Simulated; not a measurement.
# C4H2N2OSe: results and run times by method

C4H2N2OSe (SMILES N#Cc1nocc1[SeH]) has 10 atoms, and is taken here as neutral and with spin multiplicity 1. A run at the r²SCAN-D4/def2-SVP level (140 basis functions) needed 1.9 s, on 4 threads of an Arm Neoverse V1. Every run below took under ten seconds.

Neighbour distances include: C–Se 1.88 Å, N–O 1.34 Å, C–O 1.34 Å, C–N 1.15 to 1.31 Å. Single points, computed with an electronic-structure code. Each one ran with 4 threads of an Arm Neoverse V1.
- r²SCAN-D4 (def2-SVP, 140 functions; no search from other starts): 1.9 s; energy −2739.08462 hartree
- HF (STO-3G, 55 functions): 0.26 s; energy −2705.58932 hartree

No ratio is drawn from the two times, since the runs differ in settings.

The r²SCAN-D4/def2-SVP run was launched with `dft run input.yaml --threads 4 --pin off --max-ram 7830MiB --events-out events.jsonl --progress --plain --runs-dir runs`.

Times are wall-clock times, each measured once on a host shared with other jobs, which makes it rough. The program was a development build of December 2026, and later builds may differ in speed. Unless noted, its times include a search for a lower state from other starts. The results hold for the settings shown, and need not be converged.
